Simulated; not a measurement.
# The cost of calculations on HfH2O3

HfH2O3 has 6 atoms, and is taken here as neutral and with spin multiplicity 1. A run at the CCSD(T)/def2-TZVPP level (177 basis functions) took 56 s, on 4 threads of an Arm Neoverse V1, building on an earlier run.

Neighbour distances: Hf–O 1.76 to 2.23 Å, O–O 1.49 Å, Hf–H 1.90 Å, O–H 0.97 Å. Single points, run with an electronic-structure code. Settings: no search from other starts; core potential; started from an earlier run. Each run used 4 threads of an Arm Neoverse V1.
- PBE-D4 (def2-TZVP, 145 functions; also forces): 1.3 s; energy −274.77635 hartree, HOMO–LUMO gap 3.08 eV, dipole 4.73 D
- B97M-V (def2-TZVP, 145 functions): 4.5 s; energy −274.91444 hartree, HOMO–LUMO gap 3.59 eV
- r²SCAN-D4 (def2-TZVP, 145 functions): 2.2 s; energy −274.89119 hartree, HOMO–LUMO gap 3.70 eV
- PBE0-D4 (def2-TZVP, 145 functions): 1.4 s; energy −274.71877 hartree, HOMO–LUMO gap 5.32 eV
- ωB97X-V (def2-TZVP, 145 functions): 4.0 s; energy −274.86683 hartree, HOMO–LUMO gap 9.82 eV
- CCSD(T) (def2-TZVPP, 177 functions; 3 frozen orbitals): 56 s; energy −274.38437 hartree, correlation energy −1.08916 hartree

No ratio to PBE-D4/def2-TZVP is drawn for the higher levels, since the runs differ in settings.

The CCSD(T)/def2-TZVPP run was launched with `dft run in.yaml --threads 4 --pin off --events-out ev --progress --plain --max-ram 3916MiB`.

Times are wall-clock times, each measured once on a host shared with other jobs, which makes it rough. The program was a development build of December 2026, and later builds may differ in speed. Results belong to these settings; their convergence is not shown here.
